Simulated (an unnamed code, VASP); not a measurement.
# Na2GeH4 at 2 levels of theory: results, times and hardware

The system is a crystal of composition Na2GeH4. A relaxation of cell and atoms at the r²SCAN+rVV10 level (7 atoms, 6×6×6 k mesh) finished in 32 s in the unnamed code, on 4 threads of an Arm Neoverse V1.

Starting cell: 7 atoms, space group I-42m, edges of 4.962 Å, angles of 110.6°, 110.6° and 107.1°, 13.42 Å³ per atom. Relaxation of cell and atoms, run with the unnamed code. Settings: plane waves to 500 eV with PAW; a 6×6×6 k mesh; no spin polarisation. r²SCAN+rVV10 took 32 s on 4 threads of an Arm Neoverse V1. Result: relaxed volume 13.19 Å³/atom, no gap.

The cell is the same as at the start above. Single point with forces, stress and fields on a grid, run with VASP 6.6.1. Settings: plane waves to 500 eV with PAW (Ge_d, H, Na_pv); a 6×6×6 k mesh; no spin polarisation; PBEsol, with 1 MPI rank on an Intel Xeon. Result: no gap, pressure −0.2 GPa.

The r²SCAN+rVV10 run was launched with `dft run input.yaml --threads 4 --pin off --max-ram 4608MiB --backend cpu --events-out ev --progress --plain --runs-dir out`.

Times are wall-clock times, each measured once on a shared host, where other jobs can slow it. The times of the unnamed code are those of a development build of December 2026. The results hold for the settings shown, and need not be converged.
